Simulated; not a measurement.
# How long does CCSD(T) take for C4H4ClF2N?

C4H4ClF2N (SMILES N#CCCC(F)(F)Cl) has 12 atoms, and is taken here as neutral and with spin multiplicity 1. A run at the CCSD(T)/def2-SVP level (136 basis functions) took 29 s, on 4 threads of an Arm Neoverse V2. Every run below took under a minute.

Neighbour distances include: C–Cl 1.80 Å, C–F 1.34 Å, C–N 1.16 Å, C–C 1.46 to 1.53 Å. Single points, computed with an electronic-structure code. Each run used 4 threads of an Arm Neoverse V2.

| Method | Basis | Energy (hartree) | Correlation energy (hartree) | Wall time | Notes |
| --- | --- | --- | --- | --- | --- |
| MP2 | def2-TZVPP (315 functions) | −868.32059 | −1.52059 | 8.4 s | 12 frozen orbitals |
| CCSD(T) | def2-SVP (136 functions) | −867.42902 | −1.27439 | 29 s | 12 frozen orbitals |

No ratio is drawn from the two times, since the runs differ in settings.

Another geometry was used too. Neighbour distances include: C–Cl 1.79 Å, C–F 1.34 to 1.35 Å, C–N 1.14 Å, C–C 1.44 to 1.53 Å. Single point, run with an electronic-structure code. Settings: def2-SVP (136 functions); no search from other starts. r²SCAN-D4 took 1.9 s on 4 threads of an Arm Neoverse V2. Result: energy −868.77120 hartree.

The CCSD(T)/def2-SVP run was launched with `dft run input.yaml --threads 4 --pin off --max-ram 7830MiB --events-out events.jsonl --progress --plain --runs-dir runs`.

Times are wall-clock times, each measured once on a shared host, where other jobs can slow it. The program was a development build of December 2026, and later builds may differ in speed. Unless noted, its times include a search for a lower state from other starts. The results hold for the settings shown, and need not be converged.
